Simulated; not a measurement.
# What HF and r²SCAN cost for CH2BrF

CH2BrF has 5 atoms, and is taken here as neutral and with spin multiplicity 1. A run at the r²SCAN-D4/def2-SVP level (70 basis functions) needed 1.4 s, on 2 threads of an Intel Xeon at 2.5 GHz (Skylake/Cascade Lake). Every run below took under ten seconds.

Neighbour distances: Br–F 2.12 Å, C–Br 1.76 Å, Br–H 1.43 Å, C–H 1.09 Å. Single points, run with an electronic-structure code. Each one ran with 2 threads of an Intel Xeon at 2.5 GHz (Skylake/Cascade Lake).
- r²SCAN-D4 (def2-SVP, 70 functions; no search from other starts): 1.4 s; energy −2712.52961 hartree
- HF (STO-3G, 30 functions): 0.30 s; energy −2680.69004 hartree

No ratio is drawn from the two times, since the runs differ in settings.

The r²SCAN-D4/def2-SVP run was launched with `dft run input.yaml --threads 2 --pin off --max-ram 4350MiB --events-out events.jsonl --progress --plain --runs-dir runs`.

Times are wall-clock times, each measured once on a host shared with other jobs, which makes it rough. The program was a development build of December 2026, and later builds may differ in speed. Unless noted, its times include a search for a lower state from other starts. The results hold for the settings shown, and need not be converged.
